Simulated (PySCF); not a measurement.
# The cost of calculations on C2H4OS2

C2H4OS2 (SMILES CS(=O)C=S) has 9 atoms, and is taken here as neutral and with spin multiplicity 1. An NMR calculation at the PBE0/pcSseg-1 level (119 basis functions) took 7.0 s in PySCF, on 1 thread of an Intel Xeon Platinum 8488C (Sapphire Rapids). Every run below took under a minute.

Neighbour distances: S–O 1.46 Å, C–S 1.61 to 1.85 Å, C–H 1.08 to 1.09 Å. NMR calculations, computed with PySCF 2.14.0 (with in-house routines). Settings: density fitting.

| Method | Basis | Mean C shielding (ppm) | Mean H shielding (ppm) | HOMO–LUMO gap (eV) | Wall time | Hardware |
| --- | --- | --- | --- | --- | --- | --- |
| BLYP | pcseg-1 (98 functions) | 8.1 | 26.40 | 1.70 | 11 s | 1 thread, Arm Neoverse V1 |
| PBE0 | pcSseg-1 (119 functions) | 5.2 | 26.28 | 3.76 | 7.0 s | 1 thread, Intel Xeon Platinum 8488C (Sapphire Rapids) |

No ratio is drawn from the two times, since the runs differ in hardware and settings.

Times are wall-clock times, each measured once on a host shared with other jobs, which makes it rough. The results hold for the settings shown, and need not be converged.
